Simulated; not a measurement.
# CHNaOSn at 2 levels of theory: results, times and hardware

CHNaOSn (SMILES O=[C]=[Sn+][NaH-]) has 5 atoms, and is taken here as neutral and with spin multiplicity 1. A run at the r²SCAN-D4/def2-SVP level (74 basis functions) finished in 11 s, on 1 thread of an Intel Xeon at 2.5 GHz (Skylake/Cascade Lake). Every run below took under a minute.

Neighbour distances: Na–Sn 3.08 Å, Sn–C 2.06 Å, C–O 1.17 Å, Na–H 1.56 Å. Single points, computed with an electronic-structure code. Each one ran with 1 thread of an Intel Xeon at 2.5 GHz (Skylake/Cascade Lake).
- r²SCAN-D4 (def2-SVP, 74 functions; no search from other starts; core potential): 11 s; energy −490.23304 hartree
- HF (STO-3G, 47 functions): 8.7 s; energy −6234.74085 hartree

No ratio is drawn from the two times, since the runs differ in settings.

The r²SCAN-D4/def2-SVP run was launched with `dft run input.yaml --threads 1 --pin off --max-ram 2610MiB --events-out events.jsonl --progress --plain --runs-dir runs`.

Each time is the wall time of a single run on a host shared with other jobs, which makes it rough. The times of the program are those of a development build of December 2026. Unless noted, its times include a search for a lower state from other starts. Results belong to these settings; their convergence is not shown here.
